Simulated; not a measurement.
# What PBE and r²SCAN cost for RuTl

The system is a crystal of composition RuTl. A relaxation of cell and atoms at the r²SCAN level (4 atoms, 5×5×3 k mesh) took 30 s, on 1 thread of an Intel Xeon Platinum 8488C (Sapphire Rapids).

Starting cell: 4 atoms, space group P6_3/mmc, edges of 4.510, 4.510 and 5.641 Å, angles of 90°, 90° and 120°, 24.84 Å³ per atom. Relaxation of cell and atoms, run with an electronic-structure code. Settings: plane waves to 500 eV with PAW; a 5×5×3 k mesh; no spin polarisation. r²SCAN took 30 s on 1 thread of an Intel Xeon Platinum 8488C (Sapphire Rapids). Result: relaxed volume 21.10 Å³/atom, no gap.

Starting cell: 4 atoms, space group P6_3/mmc, edges of 4.590, 4.590 and 4.776 Å, angles of 90°, 90° and 120°, 21.78 Å³ per atom. Relaxation of cell and atoms, computed with an electronic-structure code. Further output: fields on a grid. Settings: plane waves to 420 eV with PAW; a 12×12×10 k mesh; no spin polarisation. PBE took 79 s on 1 thread of an Intel Xeon Platinum 8259CL (Cascade Lake). Result: relaxed volume 21.75 Å³/atom, no gap.

The r²SCAN run was launched with `dft run input.yaml --threads 1 --pin off --max-ram 2560MiB --backend cpu --events-out ev --progress --plain --runs-dir out`.

Each time is the wall time of a single run on a shared host, where other jobs can slow it. The program was a development build of December 2026, and later builds may differ in speed. Results belong to these settings; their convergence is not shown here.
